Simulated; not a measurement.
# How long does r²SCAN take for C6H9Al?

C6H9Al (SMILES [AlH2][CH]1C2CC3C1C23) has 16 atoms, and is taken here as neutral and with spin multiplicity 1. A run at the r²SCAN-D4/def2-SVP level (147 basis functions) took 2.0 s, on 4 threads of an Arm Neoverse V2. Every run below took under ten seconds.

Neighbour distances: Al–C 2.00 Å, C–C 1.49 to 1.56 Å, Al–H 1.55 Å, C–H 1.07 to 1.11 Å. Single points, run with an electronic-structure code. Each one ran with 4 threads of an Arm Neoverse V2.

| Method | Basis | Energy (hartree) | Wall time | Notes |
| --- | --- | --- | --- | --- |
| r²SCAN-D4 | def2-SVP (147 functions) | −475.93358 | 2.0 s | no search from other starts |
| HF | STO-3G (48 functions) | −468.58488 | 0.18 s |  |

No cost ratio is given, since the runs differ in settings.

The r²SCAN-D4/def2-SVP run was launched with `dft run input.yaml --threads 4 --pin off --max-ram 7830MiB --events-out events.jsonl --progress --plain --runs-dir runs`.

Times are wall-clock times, each measured once on a host shared with other jobs, which makes it rough. The program was a development build of December 2026, and later builds may differ in speed. Unless noted, its times include a search for a lower state from other starts. Results belong to these settings; their convergence is not shown here.
